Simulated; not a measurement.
# C5H6ClFO2 at 3 levels of theory: results, times and hardware

C5H6ClFO2 (SMILES O=C(O)C1C(Cl)C1CF) has 15 atoms, and is taken here as neutral and with spin multiplicity 1. A run at the CCSD(T)/def2-SVP level (160 basis functions) needed 66 s, on 4 threads of an Arm Neoverse V1. Every run below took under five minutes.

Neighbour distances include: C–Cl 1.76 Å, C–F 1.39 Å, C–O 1.22 to 1.35 Å, C–C 1.49 to 1.54 Å. Single points, run with an electronic-structure code. Each one ran with 4 threads of an Arm Neoverse V1.
- MP2 (def2-TZVPP, 374 functions; 13 frozen orbitals): 13 s; energy −903.38681 hartree, correlation energy −1.71733 hartree
- CCSD(T) (def2-SVP, 160 functions; 13 frozen orbitals): 66 s; energy −902.44192 hartree, correlation energy −1.45128 hartree

No ratio is drawn from the two times, since the runs differ in settings.

Another geometry was used too. Neighbour distances include: C–Cl 1.75 Å, C–F 1.37 Å, C–O 1.20 to 1.34 Å, C–C 1.48 to 1.52 Å. Single point, computed with an electronic-structure code. Settings: def2-SVP (160 functions); no search from other starts. r²SCAN-D4 took 2.4 s on 4 threads of an Arm Neoverse V1. Result: energy −903.88731 hartree.

The CCSD(T)/def2-SVP run was launched with `dft run input.yaml --threads 4 --pin off --max-ram 7830MiB --events-out events.jsonl --progress --plain --runs-dir runs`.

Times are wall-clock times, each measured once on a host shared with other jobs, which makes it rough. The times of the program are those of a development build of December 2026. Unless noted, its times include a search for a lower state from other starts. The results hold for the settings shown, and need not be converged.
